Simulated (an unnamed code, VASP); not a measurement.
# The cost of calculations on Mn2H

The system is a crystal of composition Mn2H. A relaxation of cell and atoms at the r²SCAN level (3 atoms, 12×12×4 k mesh) took 89 s in the unnamed code, on 1 thread of an Arm Neoverse V1.

Starting cell: 3 atoms, space group P-3m1, edges of 2.686, 2.686 and 4.472 Å, angles of 90°, 90° and 120°, 9.31 Å³ per atom. Relaxation of cell and atoms, computed with the unnamed code. Further output: populations. Settings: plane waves to 500 eV with PAW; a 12×12×4 k mesh; spin-polarised. r²SCAN took 89 s on 1 thread of an Arm Neoverse V1. Result: relaxed volume 10.64 Å³/atom, no gap, net moment 7.45 μB.

Starting cell: 3 atoms, space group P-3m1, edges of 2.535, 2.535 and 4.027 Å, angles of 90°, 90° and 120°, 7.47 Å³ per atom. Relaxation of cell and atoms, computed with VASP 6.6.1. Settings: plane waves to 500 eV with PAW (H, Mn_pv); an 18×18×10 k mesh; no spin polarisation; PBEsol. Result: relaxed volume 7.47 Å³/atom, no gap.

The r²SCAN run was launched with `dft run input.yaml --threads 1 --pin off --max-ram 2560MiB --backend cpu --events-out ev --progress --plain --runs-dir out`.

Each time is the wall time of a single run on a shared host, where other jobs can slow it. The times of the unnamed code are those of a development build of December 2026. With spin, its times can include a search for a lower state. Some runs may not have reached the lowest state. The results hold for the settings shown, and need not be converged.
